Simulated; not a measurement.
# CH9CuN4 at 11 levels of theory: results, times and hardware

CH9CuN4 has 15 atoms, and is taken here with a charge of +1 and with spin multiplicity 2. A run at the CCSD(T)/def2-SVP level (146 basis functions) finished in 2.4 min, on 4 threads of an Arm Neoverse V2, building on an earlier run. Every run below took under five minutes.

Neighbour distances: Cu–N 2.06 to 2.07 Å, Cu–C 1.93 Å, C–N 1.17 Å, N–H 1.02 to 1.03 Å. Single points, run with an electronic-structure code. Settings: unrestricted; no search from other starts. Each run used 4 threads of an Arm Neoverse V2.

| Method | Basis | Energy (hartree) | Correlation energy (hartree) | Wall time | Notes |
| --- | --- | --- | --- | --- | --- |
| PBE-D4 | def2-TZVP (254 functions) | −1902.43268 | – | 4.6 s | started from an earlier run |
| revPBE-D4 | def2-TZVP (254 functions) | −1902.83876 | – | 4.6 s | started from an earlier run |
| B97M-V | def2-TZVP (254 functions) | −1902.60834 | – | 18 s | started from an earlier run |
| r²SCAN-D4 | def2-TZVP (254 functions) | −1902.83453 | – | 11 s | started from an earlier run; also forces |
| HF | 6-31G (90 functions) | −1899.36784 | – | 1.5 s |  |
| B3LYP-D4 | 6-31G (90 functions) | −1902.59509 | – | 2.8 s |  |
| HSE06-D4 | def2-TZVP (254 functions) | −1902.42061 | – | 10 s | started from an earlier run |
| PBE0-D4 | def2-TZVP (254 functions) | −1902.43808 | – | 10 s | started from an earlier run |
| MP2 | def2-TZVP (254 functions) | −1901.18618 | −1.35762 | 10 s | 14 frozen orbitals; started from an earlier run |
| RPA@PBE | def2-TZVP (254 functions) | −1901.81611 | −2.14534 | 12 s | 14 frozen orbitals; started from an earlier run |
| CCSD(T) | def2-SVP (146 functions) | −1900.46166 | −1.16339 | 2.4 min | 14 frozen orbitals; started from an earlier run |

On like hardware and at like settings, B3LYP-D4/6-31G took about 1.9 times as long as HF/6-31G. No ratio to HF/6-31G is drawn for the other higher levels, since the runs differ in settings.

The CCSD(T)/def2-SVP run was launched with `dft run in.yaml --threads 4 --pin off --events-out ev --progress --plain --max-ram 4787MiB`.

Times are wall-clock times, each measured once on a host shared with other jobs, which makes it rough. The times of the program are those of a development build of December 2026. Results belong to these settings; their convergence is not shown here.
